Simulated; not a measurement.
# The cost of calculations on W17S35F

The system is a supercell of composition W17S35F with a charge of −1 per cell. A run at the HSE06 level (53 atoms, 1×1×1 shifted k mesh) needed 65 s, on one NVIDIA H100 GPU and 2 threads of an AMD EPYC 7R13 (Zen 3), building on an earlier run. Every run below took under five minutes.

Cell: 53 atoms, edges of 9.381, 9.381 and 12.165 Å, angles of 90°, 90° and 120°, 17.49 Å³ per atom. Single points with forces, run with an electronic-structure code. Settings: a 1×1×1 shifted k mesh; spin-polarised; total moment held. Each run used one NVIDIA H100 GPU and 2 threads of an AMD EPYC 7R13 (Zen 3).
- PBE (plane waves to 550 eV with PAW (an earlier set)): 4.6 s; gap 0.22 eV, largest force 0.026 eV/Å, net moment 2.00 μB
- r²SCAN (plane waves to 500 eV with PAW (an earlier set)): 16 s; gap 0.38 eV, largest force 0.320 eV/Å, net moment 2.00 μB
- HSE06 (plane waves to 420 eV with PAW (an earlier set); started from an earlier run; also populations, field gradients and analysis of states): 65 s; gap 0.82 eV, largest force 0.565 eV/Å, net moment 2.00 μB

No ratio to PBE is drawn for r²SCAN or HSE06, since the runs differ in settings. At one k point in this cell, the results of HSE06 may be off.

Each time is the wall time of a single run on a shared host, where other jobs can slow it. Other jobs may have used the GPU too. The program was a development build of December 2026, and later builds may differ in speed. With spin, its times can include a search for a lower state. Gaps lie between the cell's highest filled and lowest empty level on the k mesh. The 1×1×1 mesh is coarse, and a denser one would cost more. Some runs may not have reached the lowest state. The results hold for the settings shown, and need not be converged.
